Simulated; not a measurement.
# The cost of calculations on VAl4N2

The system is a crystal of composition VAl4N2. A run at the r²SCAN level (7 atoms, 16×16×16 k mesh) took 1.8 min, on 1 thread of an Intel Xeon Platinum 8259CL (Cascade Lake).

Starting cell: 7 atoms, space group I4/mmm, edges of 10.964 Å, angles of 165.4°, 165.4° and 20.7°, 11.95 Å³ per atom. Relaxation of cell and atoms, run with an electronic-structure code. Settings: plane waves to 420 eV with PAW; a 16×16×16 k mesh; no spin polarisation. PBE took 6.8 min on 1 thread of an Intel Xeon Platinum 8259CL (Cascade Lake). Result: relaxed volume 11.83 Å³/atom, no gap.

Another cell: 7 atoms, space group I4/mmm, edges of 10.773 Å, angles of 165.1°, 165.1° and 21.2°, 11.83 Å³ per atom. Single point with forces and stress, run with an electronic-structure code. Settings: plane waves to 500 eV with PAW; a 16×16×16 k mesh; no spin polarisation. r²SCAN took 1.8 min on 1 thread of an Intel Xeon Platinum 8259CL (Cascade Lake). Result: no gap, pressure −4.0 GPa, largest force 0.149 eV/Å.

The r²SCAN run was launched with `dft run input.yaml --threads 1 --pin off --max-ram 2560MiB --backend cpu --events-out ev --progress --plain --runs-dir out`.

Each time is the wall time of a single run on a host shared with other jobs, which makes it rough. The program was a development build of December 2026, and later builds may differ in speed. Results belong to these settings; their convergence is not shown here.
